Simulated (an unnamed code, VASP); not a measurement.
# How long does HSE06 take for Al48N49?

The system is a supercell of composition Al48N49 with a charge of −3 per cell. A run at the HSE06 level (97 atoms, 1×1×1 shifted k mesh) took 14 s in the unnamed code, on one NVIDIA GB200 GPU and 8 threads of an Arm Neoverse V2.

Cell: 97 atoms, edges of 9.341, 10.787 and 9.967 Å, angles of 90°, 10.35 Å³ per atom. Single point with forces, populations and analysis of states, computed with the unnamed code. Settings: plane waves to 420 eV with PAW; a 1×1×1 shifted k mesh; no spin polarisation; symmetry off. HSE06 took 14 s on one NVIDIA GB200 GPU and 8 threads of an Arm Neoverse V2. Result: gap 4.35 eV, largest force 0.213 eV/Å.

The cell is the same as above. Single point with forces and stress, run with VASP 6.6.1. Settings: plane waves to 520 eV with PAW (Al, N); a 1×1×1 shifted k mesh; no spin polarisation; symmetry off; PBEsol with 1 MPI rank on an Intel Xeon Platinum 8375C (Ice Lake). Result: largest force 0.042 eV/Å.

The HSE06 run was launched with `dft run in.yaml --threads 8 --pin off --max-ram 118750MiB --runs-dir r --events-out ev --progress --plain --backend cuda --devices 0, --max-vram 170GiB`.

Times are wall-clock times, each measured once on a shared host, where other jobs can slow it. Other jobs may have used the GPU too. The times of the unnamed code are those of a development build of December 2026. Gaps lie between the cell's highest filled and lowest empty level on the k mesh. Results belong to these settings; their convergence is not shown here.
